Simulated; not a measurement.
# The cost of calculations on C3H2MgO

C3H2MgO has 7 atoms, and is taken here as neutral and with spin multiplicity 1. A run at the CCSD(T)/def2-SVP level (84 basis functions) took 9.9 s, on 1 thread of an Intel Xeon Platinum 8488C (Sapphire Rapids). Every run below took under a minute.

Neighbour distances include: Mg–O 2.11 Å, Mg–C 2.24 to 2.59 Å, C–O 1.28 Å, C–C 1.29 to 1.39 Å. Single points, run with an electronic-structure code. Each one ran with 1 thread of an Intel Xeon Platinum 8488C (Sapphire Rapids).

| Method | Basis | Energy (hartree) | Correlation energy (hartree) | Wall time | Notes |
| --- | --- | --- | --- | --- | --- |
| MP2 | def2-TZVPP (184 functions) | −390.10306 | −0.91755 | 6.6 s | 5 frozen orbitals |
| CCSD(T) | def2-SVP (84 functions) | −389.56418 | −0.67405 | 9.9 s | 5 frozen orbitals |

No ratio is drawn from the two times, since the runs differ in settings.

Another geometry was used too. Neighbour distances include: Mg–O 2.01 Å, Mg–C 2.28 to 2.58 Å, C–O 1.28 Å, C–C 1.26 to 1.37 Å. Single point, run with an electronic-structure code. Settings: def2-SVP (84 functions); no search from other starts. r²SCAN-D4 took 2.6 s on 1 thread of an Intel Xeon Platinum 8488C (Sapphire Rapids). Result: energy −390.37745 hartree.

A busy host probably lengthened the run of r²SCAN-D4.

The CCSD(T)/def2-SVP run was launched with `dft run input.yaml --threads 1 --pin off --max-ram 2610MiB --events-out events.jsonl --progress --plain --runs-dir runs`.

Times are wall-clock times, each measured once on a shared host, where other jobs can slow it. The program was a development build of December 2026, and later builds may differ in speed. Unless noted, its times include a search for a lower state from other starts. Results belong to these settings; their convergence is not shown here.
